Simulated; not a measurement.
What PBEsol and HSE06 cost for VB31N32

The system is a supercell of composition VB31N32. A run at the HSE06 level (64 atoms, 1×1×1 shifted k mesh) took 93 s, on 7 threads of an Arm Neoverse V2. Every run below took under five minutes.

Cell: 64 atoms, edges of 7.212 Å, angles of 90°, 5.86 Å³ per atom. Single point with forces, populations and analysis of states, run with an electronic-structure code. Settings: plane waves to 420 eV with PAW; a 1×1×1 shifted k mesh; no spin polarisation; symmetry off. HSE06 took 93 s on 7 threads of an Arm Neoverse V2. Result: gap 2.71 eV, largest force 0.184 eV/Å.

Starting cell: 64 atoms, edges of 7.212 Å, angles of 90°, 5.86 Å³ per atom. Its atoms' positions may differ from those above. Relaxation of the atoms, run with an electronic-structure code. Further output: populations. Settings: plane waves to 420 eV with PAW; a 1×1×1 shifted k mesh; spin-polarised; symmetry off. PBEsol took 33 s on 7 threads of an Arm Neoverse V2. Result: gap 1.50 eV, net moment 2.00 μB.

The HSE06 run was launched with:
    dft run in.yaml --threads 7 --pin off --max-ram 13300MiB --runs-dir r --events-out ev --progress --plain

Times are wall-clock times, each measured once on a shared host, where other jobs can slow it. The program was a development build of December 2026, and later builds may differ in speed. With spin, its times can include a search for a lower state. Gaps lie between the cell's highest filled and lowest empty level on the k mesh. The 1×1×1 mesh is coarse, and a denser one would cost more. The results hold for the settings shown, and need not be converged.
